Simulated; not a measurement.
# How long does CCSD(T) take for C3H6BCl?

C3H6BCl has 11 atoms, and is taken here as neutral and with spin multiplicity 1. A run at the CCSD(T)/def2-TZVPP level (250 basis functions) took 35 s, on 4 threads of an Intel Xeon 6975P-C (Granite Rapids). Every run below took under a minute.

Neighbour distances include: C–Cl 1.71 Å, C–C 1.35 to 1.48 Å, B–C 1.58 to 1.90 Å, C–H 1.08 to 1.09 Å. Single points, run with an electronic-structure code. Hardware for each run: 4 threads of an Intel Xeon 6975P-C (Granite Rapids).

| Method | Basis | Energy (hartree) | Correlation energy (hartree) | HOMO–LUMO gap (eV) | Dipole (D) | Wall time | Notes |
| --- | --- | --- | --- | --- | --- | --- | --- |
| PBE-D4 | def2-TZVPP (250 functions) | −602.61268 | – | 4.50 | 1.41 | 1.7 s | also forces |
| r²SCAN-D4 | def2-TZVPP (250 functions) | −602.87828 | – | 4.91 | 1.43 | 2.6 s | also forces |
| PBE0-D4 | def2-TZVPP (250 functions) | −602.67130 | – | 6.55 | – | 1.9 s |  |
| ωB97M-V | def2-TZVPP (250 functions) | −602.89810 | – | 10.69 | 1.40 | 5.5 s | also forces |
| ωB97X-V | def2-TZVPP (250 functions) | −602.88856 | – | 10.93 | – | 3.7 s |  |
| B2PLYP | def2-TZVPP (250 functions) | −602.72749 | – | – | – | 3.4 s | 9 frozen orbitals |
| MP2 | def2-QZVPP (478 functions) | −602.16468 | −0.85641 | – | – | 13 s | 9 frozen orbitals |
| CCSD(T) | def2-TZVPP (250 functions) | −602.17487 | −0.88582 | – | – | 35 s | 9 frozen orbitals |

On like hardware and at like settings, r²SCAN-D4/def2-TZVPP took about 1.5 times as long as PBE-D4/def2-TZVPP, and ωB97M-V/def2-TZVPP about 3.2 times. No ratio to PBE-D4/def2-TZVPP is drawn for the other higher levels, since the runs differ in settings.

The CCSD(T)/def2-TZVPP run was launched with `dft run in.yaml --threads 4 --pin off --events-out ev --progress --plain --max-ram 10444MiB`.

Each time is the wall time of a single run on a host shared with other jobs, which makes it rough. The program was a development build of December 2026, and later builds may differ in speed. Unless noted, its times include a search for a lower state from other starts. The results hold for the settings shown, and need not be converged.
